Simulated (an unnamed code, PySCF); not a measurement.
# The cost of calculations on C4H5F2NO

C4H5F2NO (SMILES C=CC(=N)OC(F)F) has 13 atoms, and is taken here as neutral and with spin multiplicity 1.

Neighbour distances include: C–F 1.34 to 1.35 Å, C–O 1.36 to 1.37 Å, C–N 1.26 Å, C–C 1.33 to 1.47 Å. Single points, run with the unnamed code. Each run used 4 threads of an Arm Neoverse V1.

| Method | Basis | Energy (hartree) | Wall time | Notes |
| --- | --- | --- | --- | --- |
| r²SCAN-D4 | def2-SVP (137 functions) | −484.45759 | 1.8 s | no search from other starts |
| HF | STO-3G (45 functions) | −476.11758 | 0.18 s |  |

No ratio is drawn from the two times, since the runs differ in settings.

Neighbour distances include: C–F 1.34 to 1.35 Å, C–O 1.36 to 1.37 Å, C–N 1.26 Å, C–C 1.33 to 1.47 Å. NMR calculation with field gradients, run with PySCF 2.14.0 (with in-house routines). Settings: pcSseg-1 (161 functions); density fitting; PBE0. Result: mean C shielding 47.6 ppm, mean H shielding 24.51 ppm, HOMO–LUMO gap 6.40 eV.

The r²SCAN-D4/def2-SVP run was launched with `dft run input.yaml --threads 4 --pin off --max-ram 7830MiB --events-out events.jsonl --progress --plain --runs-dir runs`.

Times are wall-clock times, each measured once on a shared host, where other jobs can slow it. The unnamed code was a development build of December 2026, and later builds may differ in speed. Unless noted, its times include a search for a lower state from other starts. The results hold for the settings shown, and need not be converged.
